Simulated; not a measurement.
# How long does HSE06 take for Si54O109?

The system is a supercell of composition Si54O109. A run at the HSE06 level (163 atoms, 1×1×1 shifted k mesh) needed 2.0 min, on one NVIDIA GB300 GPU and 8 threads of an Arm Neoverse V2. Every run below took under five minutes.

Cell: 163 atoms, edges of 14.852, 14.852 and 10.886 Å, angles of 90°, 90° and 120°, 12.76 Å³ per atom. Single point with forces, populations and analysis of states, computed with an electronic-structure code. Settings: plane waves to 420 eV with PAW; a 1×1×1 shifted k mesh; no spin polarisation; symmetry off. HSE06 took 2.0 min on one NVIDIA GB300 GPU and 8 threads of an Arm Neoverse V2. Result: gap 7.00 eV, largest force 0.793 eV/Å.

The forces show that the atoms are well away from equilibrium.

Starting cell: 163 atoms, edges of 14.852, 14.852 and 10.886 Å, angles of 90°, 90° and 120°, 12.76 Å³ per atom. Its atoms' positions may differ from those above. Relaxation of the atoms, computed with an electronic-structure code. Further output: populations. Settings: plane waves to 420 eV with PAW; a 1×1×1 shifted k mesh; no spin polarisation; symmetry off. PBEsol took 28 s on one NVIDIA GB300 GPU and 8 threads of an Arm Neoverse V2. Result: gap 4.42 eV.

The HSE06 run was launched with `dft run in.yaml --threads 8 --pin off --max-ram 118750MiB --runs-dir r --events-out ev --progress --plain --backend cuda --devices 0,`.

Each time is the wall time of a single run on a shared host, where other jobs can slow it. Other jobs may have used the GPU too. The program was a development build of December 2026, and later builds may differ in speed. Gaps lie between the cell's highest filled and lowest empty level on the k mesh. The results hold for the settings shown, and need not be converged.
